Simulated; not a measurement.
What PBE and RPA@PBE cost for GeSO

GeSO has 3 atoms, and is taken here as neutral and with spin multiplicity 5, which need not be its ground state. A run at the RPA@PBE/cc-pVDZ level (59 basis functions) needed 17 s, on 1 thread of an AMD EPYC 7B13 (Zen 3). Every run below took under a minute.

Neighbour distances: Ge–S 2.32 Å, Ge–O 1.73 Å. Single points, computed with an electronic-structure code. Settings: cc-pVDZ (59 functions); unrestricted. Each run used 1 thread of an AMD EPYC 7B13 (Zen 3).

Method    Energy (hartree)  Correlation energy (hartree)  Wall time  Notes
PBE       −2549.66763       –                             10 s
r²SCAN    −2550.15002       –                             25 s
HF        −2547.59033       –                             12 s
B3LYP     −2550.27441       –                             5.5 s
PBE0      −2549.73301       –                             6.0 s
ωB97M-V   −2550.04880       –                             27 s
PBE-QIDH  −2549.19853       –                             20 s       20 frozen orbitals
RPA@PBE   −2548.12414       −0.61381                      17 s       20 frozen orbitals

No ratio to PBE is drawn for the higher levels, because of searches for a lower state.

The RPA@PBE run was launched with:
    dft run in.yaml --threads 1 --pin off --events-out ev --progress --plain --max-ram 2393MiB

Each time is the wall time of a single run on a shared host, where other jobs can slow it. The times of the program are those of a development build of December 2026. Unless noted, its times include a search for a lower state from other starts. The results hold for the settings shown, and need not be converged.
